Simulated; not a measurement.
# How long does r²SCANh take for C2H9GaSn?

C2H9GaSn has 13 atoms, and is taken here with a charge of +1 and with spin multiplicity 2. A run at the r²SCANh-D3(BJ)-ATM/def2-TZVPP level (286 basis functions) finished in 29 s, on 4 threads of an Arm Neoverse V2. Every run below took under five minutes.

Neighbour distances include: Ga–Sn 2.62 Å, Sn–C 2.15 Å, Sn–H 1.72 Å, Ga–H 1.58 Å. Single points, computed with an electronic-structure code. Settings: unrestricted. Each run used 4 threads of an Arm Neoverse V2.

| Method | Basis | Energy (hartree) | Wall time | Notes |
| --- | --- | --- | --- | --- |
| B97M-V | ANO-RCC-VTZP (297 functions) | −8200.17597 | 93 s | also forces |
| r²SCANh-D3(BJ)-ATM | def2-TZVPP (286 functions) | −2220.47161 | 29 s | core potential |

No ratio is drawn from the two times, since the runs differ in settings.

The r²SCANh-D3(BJ)-ATM/def2-TZVPP run was launched with `dft run in.yaml --threads 4 --pin off --events-out ev --progress --plain --max-ram 10444MiB`.

Times are wall-clock times, each measured once on a host shared with other jobs, which makes it rough. The program was a development build of December 2026, and later builds may differ in speed. Unless noted, its times include a search for a lower state from other starts. Results belong to these settings; their convergence is not shown here.
